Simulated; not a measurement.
# What PBE and PBE0 cost for GaSeBr7

The system is a crystal of composition GaSeBr7. A run at the PBE0 level (18 atoms, 2×2×2 k mesh) needed 3.5 min, on 6 threads of an Intel Xeon Platinum 8488C (Sapphire Rapids).

Starting cell: 18 atoms, space group Pc, edges of 6.594, 6.547 and 14.316 Å, angles of 90°, 101.1° and 90°, 33.69 Å³ per atom. Relaxations of cell and atoms, run with an electronic-structure code. Settings: a 4×4×2 k mesh; no spin polarisation.

| Method | Basis | Relaxed volume (Å³/atom) | Gap (eV) | Wall time | Hardware |
| --- | --- | --- | --- | --- | --- |
| PBE | PAW, 420 eV | 39.32 | 2.24 | 2.6 min | 4 threads, AMD EPYC 9R45 (Zen 5) |
| r²SCAN | PAW (an earlier set), 500 eV | 35.75 | 2.45 | 10 min | 6 threads, Intel Xeon Platinum 8488C (Sapphire Rapids) |

No ratio is drawn from the two times, since the runs differ in hardware and settings.

Another cell: 18 atoms, space group Pc, edges of 6.669, 6.544 and 15.027 Å, angles of 90°, 101.2° and 90°, 35.75 Å³ per atom. Single point with forces, stress, DOS, Bader charges, populations and fields on a grid, computed with an electronic-structure code. Settings: plane waves to 420 eV with PAW (an earlier set); a 2×2×2 k mesh; no spin polarisation. PBE0 took 3.5 min on 6 threads of an Intel Xeon Platinum 8488C (Sapphire Rapids). Result: gap 3.91 eV, pressure −0.1 GPa, largest force 0.385 eV/Å.

The PBE0 run was launched with `dft run input.yaml --threads 6 --pin off --max-ram 14336MiB --backend cpu --events-out ev --progress --plain --runs-dir out`.

Times are wall-clock times, each measured once on a host shared with other jobs, which makes it rough. The times of the program are those of a development build of December 2026. Gaps are read on the k mesh, which can miss the band edges. The results hold for the settings shown, and need not be converged.
